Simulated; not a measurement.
# CH9AlNSi: results and run times by method

CH9AlNSi (SMILES [CH3][AlH][NH2+][SiH3]) has 13 atoms, and is taken here with a charge of +1 and with spin multiplicity 3, which need not be its ground state. A run at the PBE0/def2-TZVPD level (241 basis functions) finished in 16 s, on 2 threads of an Intel Xeon 6975P-C (Granite Rapids). Every run below took under a minute.

Neighbour distances include: Si–N 1.89 Å, Al–N 2.00 Å, Al–C 1.93 Å, Si–H 1.49 to 1.50 Å. Single point, computed with an electronic-structure code. Settings: def2-TZVPD (241 functions); unrestricted. PBE0 took 16 s on 2 threads of an Intel Xeon 6975P-C (Granite Rapids). Result: energy −629.50118 hartree.

Another geometry was used too. Neighbour distances include: Si–N 1.89 Å, Al–N 1.98 Å, Al–C 1.96 Å, Si–H 1.46 Å. Single point, computed with an electronic-structure code. Settings: def2-SVP (109 functions); unrestricted; no search from other starts. r²SCAN-D4 took 2.6 s on 2 threads of an Intel Xeon 6975P-C (Granite Rapids). Result: energy −629.45301 hartree.

The PBE0/def2-TZVPD run was launched with `dft run input.yaml --threads 2 --pin off --max-ram 4350MiB --events-out events.jsonl --progress --plain --runs-dir runs`.

Times are wall-clock times, each measured once on a host shared with other jobs, which makes it rough. The program was a development build of December 2026, and later builds may differ in speed. Unless noted, its times include a search for a lower state from other starts. Results belong to these settings; their convergence is not shown here.
